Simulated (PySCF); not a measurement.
C5H8GaN at 2 levels of theory: results, times and hardware

C5H8GaN (SMILES [GaH3-][n+]1ccccc1) has 15 atoms, and is taken here as neutral and with spin multiplicity 1. An NMR calculation at the PBE0/pcSseg-1 level (183 basis functions) needed 24 s in PySCF, on 1 thread of an Arm Neoverse V1.

Neighbour distances include: Ga–N 2.13 Å, C–N 1.34 Å, C–C 1.39 Å, Ga–H 1.58 to 1.59 Å. TDDFT calculation with polarisability, run with PySCF 2.14.0 (with in-house routines). Settings: def2-SVPD (222 functions); density fitting; continuum solvent, acetonitrile. CAM-B3LYP (6 singlets) took 44 s on 1 thread of an Arm Neoverse V1. Result: lowest singlet excitation 5.50 eV, HOMO–LUMO gap 8.74 eV.

The geometry is the same as above. NMR calculation, computed with PySCF 2.14.0 (with in-house routines). Settings: pcSseg-1 (183 functions); density fitting; continuum solvent, benzene. PBE0 took 24 s on 1 thread of an Arm Neoverse V1. Result: mean C shielding 40.7 ppm, mean H shielding 24.41 ppm, HOMO–LUMO gap 5.78 eV.

Times are wall-clock times, each measured once on a shared host, where other jobs can slow it. Results belong to these settings; their convergence is not shown here.
